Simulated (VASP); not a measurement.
# Timings for Na4YZnP3O12: PBE and r²SCAN

The system is a periodic cell of composition Na4YZnP3O12. A run at the r²SCAN level (42 atoms, 3×3×3 k mesh) finished in 9.2 min in VASP, on one NVIDIA H100 GPU and 1 MPI rank on an AMD EPYC 7R13 (Zen 3).

Cell: 42 atoms, space group R3c, edges of 9.257 Å, angles of 60.3°, 13.45 Å³ per atom. Single points with forces, stress and field gradients, run with VASP 6.6.1. Settings: plane waves to 520 eV with PAW (Na_pv, O, P, Y_sv, Zn); a 3×3×3 k mesh; no spin polarisation.

| Method | Gap (eV) | Pressure (GPa) | Largest force (eV/Å) | Wall time | Hardware |
| --- | --- | --- | --- | --- | --- |
| PBE | 3.88 | −0.5 | 0.222 | 12 min | 4 MPI ranks, AMD EPYC 7R13 (Zen 3) |
| r²SCAN | 4.51 | −5.1 | 0.572 | 9.2 min | 1 × NVIDIA H100 + 1 MPI rank, AMD EPYC 7R13 (Zen 3) |

No cost ratio is given, since the runs differ in hardware and settings. From PBE to r²SCAN the gap goes from 3.88 to 4.51 eV. The time of r²SCAN includes a first step with PBE, which took 3.0 min.

Each step of the r²SCAN run was launched with `mpirun -np 1 vasp_std > vasp.out`.

Each time is the wall time of a single run on a shared host, where other jobs can slow it. Other jobs may have used the GPU too. Gaps are read on the k mesh, which can miss the band edges. Results belong to these settings; their convergence is not shown here.
